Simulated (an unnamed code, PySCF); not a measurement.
# C5H5NS2: results and run times by method

C5H5NS2 (SMILES CC(=S)c1cnsc1) has 13 atoms, and is taken here as neutral and with spin multiplicity 1. A run at the CCSD(T)/def2-SVP level (145 basis functions) took 24 s in the unnamed code, on 4 threads of an Arm Neoverse V2.

Neighbour distances include: N–S 1.64 Å, C–S 1.64 to 1.70 Å, C–N 1.30 Å, C–C 1.38 to 1.49 Å. NMR calculations with field gradients and a triplet excitation, run with PySCF 2.14.0 (with in-house routines). Settings: pcSseg-1 (175 functions); density fitting. Hardware for each run: 1 thread of an Arm Neoverse V1.
- OPBE: mean C shielding 45.4 ppm, mean H shielding 25.94 ppm, HOMO–LUMO gap 1.79 eV
- PBE0: mean C shielding 34.9 ppm, mean H shielding 25.97 ppm, HOMO–LUMO gap 3.80 eV

Another geometry was used too. Neighbour distances include: N–S 1.68 Å, C–S 1.65 to 1.71 Å, C–N 1.31 Å, C–C 1.39 to 1.51 Å. Single points, run with the unnamed code. Each run used 4 threads of an Arm Neoverse V2.
- MP2 (def2-TZVPP, 340 functions; 16 frozen orbitals): 11 s; energy −1043.17976 hartree, correlation energy −1.34466 hartree
- CCSD(T) (def2-SVP, 145 functions; 16 frozen orbitals): 24 s; energy −1042.46136 hartree, correlation energy −1.18606 hartree

No ratio is drawn from the two times, since the runs differ in settings.

Neighbour distances include: N–S 1.64 Å, C–S 1.64 to 1.70 Å, C–N 1.30 Å, C–C 1.38 to 1.49 Å. Single point, computed with the unnamed code. Settings: def2-SVP (145 functions); no search from other starts. r²SCAN-D4 took 2.1 s on 4 threads of an Arm Neoverse V2. Result: energy −1044.02468 hartree.

The CCSD(T)/def2-SVP run was launched with `dft run input.yaml --threads 4 --pin off --max-ram 7830MiB --events-out events.jsonl --progress --plain --runs-dir runs`.

Times are wall-clock times, each measured once on a host shared with other jobs, which makes it rough. The times of the unnamed code are those of a development build of December 2026. Unless noted, its times include a search for a lower state from other starts. The results hold for the settings shown, and need not be converged.
